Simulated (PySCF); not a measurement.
# The cost of calculations on C6H11B

C6H11B (SMILES BC1C=CCCC1) has 18 atoms, and is taken here as neutral and with spin multiplicity 1. An NMR calculation at the PBE0/pcSseg-1 level (174 basis functions) needed 22 s in PySCF, on 1 thread of an Arm Neoverse V1. Every run below took under a minute.

Neighbour distances: C–C 1.34 to 1.53 Å, B–C 1.55 Å, C–H 1.10 to 1.14 Å, B–H 1.21 Å. NMR calculations, computed with PySCF 2.14.0 (with in-house routines). Settings: pcSseg-1 (174 functions); density fitting. Each run used 1 thread of an Arm Neoverse V1.

| Method | Mean C shielding (ppm) | Mean H shielding (ppm) | HOMO–LUMO gap (eV) | Wall time | Notes |
| --- | --- | --- | --- | --- | --- |
| PBE0 | 115.4 | 27.75 | 5.76 | 22 s | also field gradients |
| WP04 | 103.7 | 28.38 | 5.13 | 21 s |  |

No ratio is drawn from the two times, since the runs differ in settings.

Times are wall-clock times, each measured once on a shared host, where other jobs can slow it. The results hold for the settings shown, and need not be converged.
